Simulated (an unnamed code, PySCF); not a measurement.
BSi3H9O2: results and run times by method

BSi3H9O2 (SMILES B[SiH2]O[SiH2]O[SiH3]) has 15 atoms, and is taken here as neutral and with spin multiplicity 1. An NMR calculation at the PBE0/pcSseg-1 level (168 basis functions) needed 31 s in PySCF, on 1 thread of an Arm Neoverse V1.

Neighbour distances: Si–O 1.61 to 1.64 Å, B–Si 1.96 Å, Si–H 1.45 to 1.48 Å, B–H 1.17 Å. NMR calculations with field gradients, run with PySCF 2.14.0 (with in-house routines). Settings: density fitting. Hardware for each run: 1 thread of an Arm Neoverse V1.

Method   Basis                     Mean H shielding (ppm)  HOMO–LUMO gap (eV)  Wall time  Notes
HCTH407  MINI (51 functions)       25.31                   1.88                10 s       also a triplet excitation
B97-2    3-21G (84 functions)      26.32                   4.83                8.3 s      also a triplet excitation
PBE0     pcSseg-1 (168 functions)  25.17                   5.34                31 s       also fields on a grid

No ratio to HCTH407/MINI is drawn for B97-2/3-21G or PBE0/pcSseg-1, since the runs differ in settings.

Another geometry was used too. Neighbour distances: Si–O 1.61 to 1.64 Å, B–Si 1.95 Å, Si–H 1.46 to 1.48 Å, B–H 1.17 Å. Single point, computed with the unnamed code. Settings: def2-SVP (141 functions); no search from other starts; r²SCAN-D4 on 4 threads of an Arm Neoverse V1. Result: energy −1048.69737 hartree.

The r²SCAN-D4/def2-SVP run was launched with:
    dft run input.yaml --threads 4 --pin off --max-ram 7830MiB --events-out events.jsonl --progress --plain --runs-dir runs

Times are wall-clock times, each measured once on a shared host, where other jobs can slow it. Results belong to these settings; their convergence is not shown here.
